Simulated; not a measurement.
# Timings for CH6GeOSi: PBE, CCSD(T) and more

CH6GeOSi (SMILES O[CH]1[SiH2][GeH2]1) has 10 atoms, and is taken here as neutral and with spin multiplicity 1. A run at the CCSD(T)/def2-TZVPP level (236 basis functions) finished in 2.4 min, on 4 threads of an Arm Neoverse V1. Every run below took under five minutes.

Neighbour distances include: Ge–Si 2.31 Å, Ge–C 2.03 Å, Si–C 1.89 Å, C–O 1.40 Å. Single points, run with an electronic-structure code. Each run used 4 threads of an Arm Neoverse V1.

| Method | Basis | Energy (hartree) | Correlation energy (hartree) | HOMO–LUMO gap (eV) | Dipole (D) | Wall time | Notes |
| --- | --- | --- | --- | --- | --- | --- | --- |
| PBE-D4 | def2-TZVPP (236 functions) | −2482.83396 | – | 4.11 | 1.24 | 2.6 s | also forces |
| r²SCAN-D4 | def2-TZVPP (236 functions) | −2483.33120 | – | 4.59 | 1.23 | 4.9 s | also forces |
| PBE0-D4 | def2-TZVPP (236 functions) | −2482.92003 | – | 6.01 | – | 3.3 s |  |
| ωB97M-V | def2-TZVPP (236 functions) | −2483.23459 | – | 9.75 | 1.24 | 12 s | also forces |
| ωB97X-V | def2-TZVPP (236 functions) | −2483.15152 | – | 10.15 | – | 8.0 s |  |
| B2PLYP | def2-TZVPP (236 functions) | −2482.84466 | – | – | – | 5.5 s | 16 frozen orbitals |
| MP2 | def2-QZVPP (453 functions) | −2481.65551 | −1.09588 | – | – | 23 s | 16 frozen orbitals |
| CCSD(T) | def2-TZVPP (236 functions) | −2481.36279 | −0.85927 | – | – | 2.4 min | 16 frozen orbitals |

On like hardware and at like settings, r²SCAN-D4/def2-TZVPP took about 1.9 times as long as PBE-D4/def2-TZVPP, and ωB97M-V/def2-TZVPP about 4.4 times. No ratio to PBE-D4/def2-TZVPP is drawn for the other higher levels, since the runs differ in settings.

The CCSD(T)/def2-TZVPP run was launched with `dft run in.yaml --threads 4 --pin off --events-out ev --progress --plain --max-ram 10444MiB`.

Times are wall-clock times, each measured once on a host shared with other jobs, which makes it rough. The times of the program are those of a development build of December 2026. Unless noted, its times include a search for a lower state from other starts. The results hold for the settings shown, and need not be converged.
